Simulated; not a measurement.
How long does CCSD(T) take for Si2H5SOCl?

Si2H5SOCl (SMILES [SiH3]O[SiH](S)Cl) has 10 atoms, and is taken here as neutral and with spin multiplicity 1. A run at the CCSD(T)/def2-TZVPP level (269 basis functions) took 3.5 min, on 4 threads of an Arm Neoverse V1.

Neighbour distances include: Si–Cl 2.05 Å, Si–S 2.12 Å, Si–O 1.62 to 1.64 Å, S–H 1.34 Å. Single points, computed with an electronic-structure code. Hardware for each run: 4 threads of an Arm Neoverse V1.

Method     Basis                       Energy (hartree)  Correlation energy (hartree)  HOMO–LUMO gap (eV)  Dipole (D)  Wall time  Notes
PBE-D4     def2-TZVPP (269 functions)  −1515.12091       –                             5.59                1.03        3.7 s      also forces
r²SCAN-D4  def2-TZVPP (269 functions)  −1515.71992       –                             6.23                1.06        7.5 s      also forces
B3LYP-D4   def2-TZVPP (269 functions)  −1515.95717       –                             7.31                1.05        7.5 s      also forces
PBE0-D4    def2-TZVPP (269 functions)  −1515.25297       –                             7.79                –           5.5 s
ωB97X-V    def2-TZVPP (269 functions)  −1515.61967       –                             12.19               –           12 s
B2PLYP     def2-TZVPP (269 functions)  −1515.31771       –                             –                   –           8.0 s      21 frozen orbitals
MP2        def2-QZVPP (487 functions)  −1513.90581       −0.91587                      –                   –           27 s       21 frozen orbitals
CCSD(T)    def2-TZVPP (269 functions)  −1513.88268       −0.93954                      –                   –           3.5 min    21 frozen orbitals

At the same numerical settings on the same kind of machine, r²SCAN-D4/def2-TZVPP took about 2.1 times as long as PBE-D4/def2-TZVPP, and B3LYP-D4/def2-TZVPP about 2.1 times. No ratio to PBE-D4/def2-TZVPP is drawn for the other higher levels, since the runs differ in settings.

The CCSD(T)/def2-TZVPP run was launched with:
    dft run in.yaml --threads 4 --pin off --events-out ev --progress --plain --max-ram 10444MiB

Times are wall-clock times, each measured once on a shared host, where other jobs can slow it. The times of the program are those of a development build of December 2026. Unless noted, its times include a search for a lower state from other starts. The results hold for the settings shown, and need not be converged.
